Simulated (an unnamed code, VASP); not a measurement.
# K2BaH4: PBEsol and r²SCAN

The system is a crystal of composition K2BaH4. A relaxation of cell and atoms at the r²SCAN+rVV10 level (7 atoms, 4×4×6 k mesh) needed 37 min in VASP, with 1 MPI rank on an Intel Xeon.

Starting cell: 7 atoms, space group P4/mmm, edges of 7.409, 7.409 and 3.877 Å, angles of 90°, 30.41 Å³ per atom. Relaxation of cell and atoms, computed with VASP 6.6.1. Settings: plane waves to 550 eV with PAW (Ba_sv, H, K_sv); a 4×4×6 k mesh; no spin polarisation. r²SCAN+rVV10 took 37 min with 1 MPI rank on an Intel Xeon. Result: relaxed volume 30.69 Å³/atom, gap 0.59 eV.

The time of r²SCAN+rVV10 includes a first relaxation with PBE, which took 16 min.

Starting cell: 7 atoms, space group P1, edges of 7.343, 7.431 and 3.853 Å, angles of 89.9°, 89.8° and 89.8°, 30.04 Å³ per atom. Relaxation of cell and atoms, computed with the unnamed code. Settings: plane waves to 420 eV with PAW; a 2×2×4 k mesh; no spin polarisation. PBEsol result: relaxed volume 27.33 Å³/atom, gap 2.37 eV.

Each step of the r²SCAN+rVV10 run was launched with `mpirun -np 1 vasp_std > vasp.out`.

Each time is the wall time of a single run on a host shared with other jobs, which makes it rough. The unnamed code was a development build of December 2026. Gaps are read on the k mesh, which can miss the band edges. Results belong to these settings; their convergence is not shown here.
